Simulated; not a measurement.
# The cost of calculations on CH2MgO

CH2MgO has 5 atoms, and is taken here as neutral and with spin multiplicity 1. A geometry optimisation at the PBE0-D4/def2-TZVP level (106 basis functions) finished in 25 s, on 2 threads of an Arm Neoverse V1. Every run below took under a minute.

Neighbour distances: Mg–C 2.19 Å, C–O 1.25 Å, C–H 1.12 Å. Single points, run with an electronic-structure code. Each one ran with 1 thread of an Intel Xeon at 2.5 GHz (Skylake/Cascade Lake).
- r²SCAN-D4 (def2-SVP, 56 functions; no search from other starts): 2.3 s; energy −314.29260 hartree
- HF (STO-3G, 21 functions): 0.28 s; energy −309.35165 hartree

No ratio is drawn from the two times, since the runs differ in settings.

Neighbour distances at the start: Mg–C 2.19 Å, C–O 1.25 Å, C–H 1.12 Å. Geometry optimisation, run with an electronic-structure code. Settings: def2-TZVP (106 functions). PBE0-D4 took 25 s on 2 threads of an Arm Neoverse V1. Result: energy −314.38266 hartree, dipole 2.33 D.

The PBE0-D4/def2-TZVP run was launched with `dft run in.yaml --threads 2 --pin off --events-out ev --progress --plain --max-ram 4352MiB`.

Each time is the wall time of a single run on a host shared with other jobs, which makes it rough. The times of the program are those of a development build of December 2026. Unless noted, its times include a search for a lower state from other starts. Results belong to these settings; their convergence is not shown here.
